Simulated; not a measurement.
# Al4Sb3N: results and run times by method

The system is a crystal of composition Al4Sb3N. A run at the HSE06 level (8 atoms, 4×4×4 k mesh) finished in 3.0 min, on 4 threads of an Arm Neoverse V1. Every run below took under five minutes.

Cell: 8 atoms, space group I-42m, edges of 6.879 Å, angles of 130.6°, 130.6° and 72.4°, 22.90 Å³ per atom. Single points with forces, stress and bands on a path, run with an electronic-structure code. Settings: no spin polarisation. Each run used 4 threads of an Arm Neoverse V1.

| Method | Basis | k mesh | Gap (eV) | Pressure (GPa) | Largest force (eV/Å) | Wall time | Notes |
| --- | --- | --- | --- | --- | --- | --- | --- |
| PBE | PAW, 420 eV | 6×6×6 | 0.11 | 1.4 | 0.050 | 13 s |  |
| r²SCAN | PAW, 500 eV | 6×6×6 | 0.44 | 0.0 | 0.001 | 18 s | also fields on a grid |
| HSE06 | PAW, 420 eV | 4×4×4 | 0.58 | −0.5 | 0.035 | 3.0 min | also fields on a grid |

No ratio to PBE is drawn for r²SCAN or HSE06, since the runs differ in settings.

Starting cell: 8 atoms, space group I-42m, edges of 6.918 Å, angles of 130.5°, 130.5° and 72.6°, 23.37 Å³ per atom. Relaxation of cell and atoms, computed with an electronic-structure code. Settings: plane waves to 500 eV with PAW; a 6×6×6 k mesh; no spin polarisation. r²SCAN took 53 s on 4 threads of an Arm Neoverse V1. Result: relaxed volume 22.90 Å³/atom, gap 0.44 eV.

The HSE06 run was launched with `dft run input.yaml --threads 4 --pin off --max-ram 6451MiB --backend cpu --events-out ev --progress --plain --runs-dir out`.

Times are wall-clock times, each measured once on a host shared with other jobs, which makes it rough. The program was a development build of December 2026, and later builds may differ in speed. Gaps are read on the k mesh, which can miss the band edges. Results belong to these settings; their convergence is not shown here.
